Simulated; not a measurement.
# How long does HSE06 take for Ag2O?

The system is a periodic cell of composition Ag2O. A run at the HSE06 level (48 atoms, 1×1×1 k mesh) took 31 s, on one NVIDIA H100 GPU and 2 threads of an AMD EPYC 7R13 (Zen 3). Every run below took under a minute.

Cell: 48 atoms, space group Pn-3m, edges of 9.411 Å, angles of 90°, 17.37 Å³ per atom. Single points with forces, populations and analysis of states, computed with an electronic-structure code. Settings: a 1×1×1 k mesh; no spin polarisation. Hardware for each run: one NVIDIA H100 GPU and 2 threads of an AMD EPYC 7R13 (Zen 3).

| Method | Basis | Gap (eV) | Largest force (eV/Å) | Wall time |
| --- | --- | --- | --- | --- |
| r²SCAN | PAW, 500 eV | 0.28 | 0.008 | 6.0 s |
| HSE06 | PAW, 420 eV | 1.24 | 0.008 | 31 s |

No ratio is drawn from the two times, since the runs differ in settings.

The HSE06 run was launched with `dft run in.yaml --threads 2 --pin off --max-ram 20900MiB --runs-dir r --events-out ev --progress --plain --backend cuda --devices 0, --max-vram 18GiB`.

Each time is the wall time of a single run on a host shared with other jobs, which makes it rough. Other jobs may have used the GPU too. The times of the program are those of a development build of December 2026. Gaps are read on the k mesh, which can miss the band edges. The results hold for the settings shown, and need not be converged.
